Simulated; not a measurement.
# What HF and r²SCAN cost for AlSiH2ClF

AlSiH2ClF has 6 atoms, and is taken here as neutral and with spin multiplicity 2. A run at the r²SCAN-D4/def2-SVP level (78 basis functions) needed 3.3 s, on 1 thread of an Intel Xeon 6975P-C (Granite Rapids). Every run below took under ten seconds.

Neighbour distances: Al–Cl 2.03 Å, Al–Si 2.47 Å, Si–F 1.62 Å, Al–H 1.56 to 1.59 Å. Single points, computed with an electronic-structure code. Settings: unrestricted. Each one ran with 1 thread of an Intel Xeon 6975P-C (Granite Rapids).
- r²SCAN-D4 (def2-SVP, 78 functions; no search from other starts): 3.3 s; energy −1092.68253 hartree
- HF (STO-3G, 34 functions): 0.26 s; energy −1078.42387 hartree

No cost ratio is given, since the runs differ in settings.

The r²SCAN-D4/def2-SVP run was launched with `dft run input.yaml --threads 1 --pin off --max-ram 2610MiB --events-out events.jsonl --progress --plain --runs-dir runs`.

Each time is the wall time of a single run on a shared host, where other jobs can slow it. The program was a development build of December 2026, and later builds may differ in speed. Unless noted, its times include a search for a lower state from other starts. The results hold for the settings shown, and need not be converged.
